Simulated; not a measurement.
The cost of calculations on CH8BNSe

CH8BNSe (SMILES [NH3+][BH2-]C[SeH]) has 12 atoms, and is taken here as neutral and with spin multiplicity 1. A run at the r²SCAN-D4/def2-SVP level (114 basis functions) finished in 1.3 s, on 2 threads of an Intel Xeon Platinum 8488C (Sapphire Rapids). Every run below took under ten seconds.

Neighbour distances include: C–Se 1.99 Å, B–N 1.63 Å, B–C 1.63 Å, Se–H 1.44 Å. Single points, run with an electronic-structure code. Each run used 2 threads of an Intel Xeon Platinum 8488C (Sapphire Rapids).

Method     Basis                     Energy (hartree)  Wall time  Notes
r²SCAN-D4  def2-SVP (114 functions)  −2523.62471       1.3 s      no search from other starts
HF         STO-3G (41 functions)     −2493.74487       0.20 s

No ratio is drawn from the two times, since the runs differ in settings.

The r²SCAN-D4/def2-SVP run was launched with:
    dft run input.yaml --threads 2 --pin off --max-ram 4350MiB --events-out events.jsonl --progress --plain --runs-dir runs

Times are wall-clock times, each measured once on a shared host, where other jobs can slow it. The times of the program are those of a development build of December 2026. Unless noted, its times include a search for a lower state from other starts. The results hold for the settings shown, and need not be converged.
